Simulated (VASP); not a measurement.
# How long does r²SCAN take for Ba2MoO6?

The system is a crystal of composition Ba2MoO6. A relaxation of cell and atoms at the r²SCAN level (9 atoms, 5×5×5 k mesh) finished in 47 min in VASP, with 1 MPI rank on an Intel Xeon (Emerald Rapids).

Starting cell: 9 atoms, space group Fm-3m, edges of 5.807 Å, angles of 60°, 15.38 Å³ per atom. Relaxations of cell and atoms, computed with VASP 6.6.1. Settings: a 5×5×5 k mesh; no spin polarisation.

| Method | Basis | Relaxed volume (Å³/atom) | Gap (eV) | Wall time | Hardware |
| --- | --- | --- | --- | --- | --- |
| LDA | PAW (Ba_sv, Mo_sv, O), 600 eV | 14.61 | none | 6.9 min | 1 MPI rank, Intel Xeon Platinum 8488C (Sapphire Rapids) |
| r²SCAN | PAW (Ba_sv, Mo_sv, O), 660 eV | 15.91 | none | 47 min | 1 MPI rank, Intel Xeon (Emerald Rapids) |

No ratio is drawn from the two times, since the runs differ in hardware and settings. The time of r²SCAN includes a first relaxation with PBE, which took 6.3 min. A busy host probably lengthened the run of LDA.

Each step of the r²SCAN run was launched with `mpirun -np 1 vasp_std > vasp.out`.

Times are wall-clock times, each measured once on a host shared with other jobs, which makes it rough. The results hold for the settings shown, and need not be converged.
